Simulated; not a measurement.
# The cost of calculations on C5H6F2O2

C5H6F2O2 (SMILES O=C1OCCC(F)C1F) has 15 atoms, and is taken here as neutral and with spin multiplicity 1. A run at the CCSD(T)/def2-SVP level (156 basis functions) took 74 s, on 4 threads of an Arm Neoverse V1.

Neighbour distances: C–F 1.37 to 1.39 Å, C–O 1.19 to 1.44 Å, C–C 1.52 to 1.54 Å, C–H 1.10 to 1.11 Å. Single points, computed with an electronic-structure code. Each run used 4 threads of an Arm Neoverse V1.

| Method | Basis | Energy (hartree) | Correlation energy (hartree) | Wall time | Notes |
| --- | --- | --- | --- | --- | --- |
| MP2 | def2-TZVPP (363 functions) | −543.41959 | −1.76485 | 12 s | 9 frozen orbitals |
| CCSD(T) | def2-SVP (156 functions) | −542.49170 | −1.48437 | 74 s | 9 frozen orbitals |

No cost ratio is given, since the runs differ in settings.

Another geometry was used too. Neighbour distances: C–F 1.37 to 1.38 Å, C–O 1.19 to 1.42 Å, C–C 1.52 to 1.54 Å, C–H 1.09 to 1.10 Å. Single point, computed with an electronic-structure code. Settings: def2-SVP (156 functions); no search from other starts. r²SCAN-D4 took 2.4 s on 4 threads of an Arm Neoverse V1. Result: energy −543.59081 hartree.

The CCSD(T)/def2-SVP run was launched with `dft run input.yaml --threads 4 --pin off --max-ram 7830MiB --events-out events.jsonl --progress --plain --runs-dir runs`.

Times are wall-clock times, each measured once on a host shared with other jobs, which makes it rough. The program was a development build of December 2026, and later builds may differ in speed. Unless noted, its times include a search for a lower state from other starts. Results belong to these settings; their convergence is not shown here.
